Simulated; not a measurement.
# How long does CCSD(T) take for CH4GeOS?

CH4GeOS (SMILES C1[O][GeH2][S]1) has 8 atoms, and is taken here as neutral and with spin multiplicity 1. A run at the CCSD(T)/def2-TZVPP level (208 basis functions) took 59 s, on 4 threads of an Arm Neoverse V2. Every run below took under five minutes.

Neighbour distances include: Ge–S 2.21 Å, Ge–O 1.80 Å, C–S 1.86 Å, C–O 1.41 Å. Single points, computed with an electronic-structure code. Each run used 4 threads of an Arm Neoverse V2.

| Method | Basis | Energy (hartree) | Correlation energy (hartree) | HOMO–LUMO gap (eV) | Dipole (D) | Wall time | Notes |
| --- | --- | --- | --- | --- | --- | --- | --- |
| PBE-D4 | def2-TZVPP (208 functions) | −2590.38713 | – | 3.98 | 0.78 | 1.7 s | also forces |
| r²SCAN-D4 | def2-TZVPP (208 functions) | −2590.90416 | – | 4.50 | 0.84 | 3.5 s | also forces |
| PBE0-D4 | def2-TZVPP (208 functions) | −2590.47699 | – | 6.10 | – | 2.0 s |  |
| ωB97M-V | def2-TZVPP (208 functions) | −2590.81825 | – | 10.15 | 0.91 | 8.0 s | also forces |
| ωB97X-V | def2-TZVPP (208 functions) | −2590.71309 | – | 10.53 | – | 5.5 s |  |
| B2PLYP | def2-TZVPP (208 functions) | −2590.41789 | – | – | – | 3.5 s | 16 frozen orbitals |
| MP2 | def2-QZVPP (393 functions) | −2589.21999 | −1.13627 | – | – | 12 s | 16 frozen orbitals |
| CCSD(T) | def2-TZVPP (208 functions) | −2588.91578 | −0.89072 | – | – | 59 s | 16 frozen orbitals |

With matching settings and hardware, r²SCAN-D4/def2-TZVPP took about 2.0 times as long as PBE-D4/def2-TZVPP, and ωB97M-V/def2-TZVPP about 4.7 times. No ratio to PBE-D4/def2-TZVPP is drawn for the other higher levels, since the runs differ in settings.

The CCSD(T)/def2-TZVPP run was launched with `dft run in.yaml --threads 4 --pin off --events-out ev --progress --plain --max-ram 10444MiB`.

Each time is the wall time of a single run on a shared host, where other jobs can slow it. The times of the program are those of a development build of December 2026. Unless noted, its times include a search for a lower state from other starts. The results hold for the settings shown, and need not be converged.
